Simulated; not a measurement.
CH3CuGeSi at 2 levels of theory: results, times and hardware

CH3CuGeSi has 7 atoms, and is taken here as neutral and with spin multiplicity 1. A run at the r²SCAN-D4/def2-SVP level (110 basis functions) took 1.1 s, on 2 threads of an Intel Xeon 6975P-C (Granite Rapids). Every run below took under ten seconds.

Neighbour distances include: Cu–Si 2.27 Å, Ge–C 1.83 Å, Si–C 1.86 Å, Cu–H 1.55 Å. Single points, run with an electronic-structure code. Hardware for each run: 2 threads of an Intel Xeon 6975P-C (Granite Rapids).

Method     Basis                     Energy (hartree)  HOMO–LUMO gap (eV)  Wall time  Notes
r²SCAN-D4  def2-SVP (110 functions)  −4046.15611       1.33                1.1 s      no search from other starts
HF         STO-3G (53 functions)     −3996.67509       –                   1.9 s

No ratio is drawn from the two times, since the runs differ in settings.

The r²SCAN-D4/def2-SVP run was launched with:
    dft run input.yaml --threads 2 --pin off --max-ram 4350MiB --events-out events.jsonl --progress --plain --runs-dir runs

Times are wall-clock times, each measured once on a shared host, where other jobs can slow it. The times of the program are those of a development build of December 2026. Unless noted, its times include a search for a lower state from other starts. The results hold for the settings shown, and need not be converged.
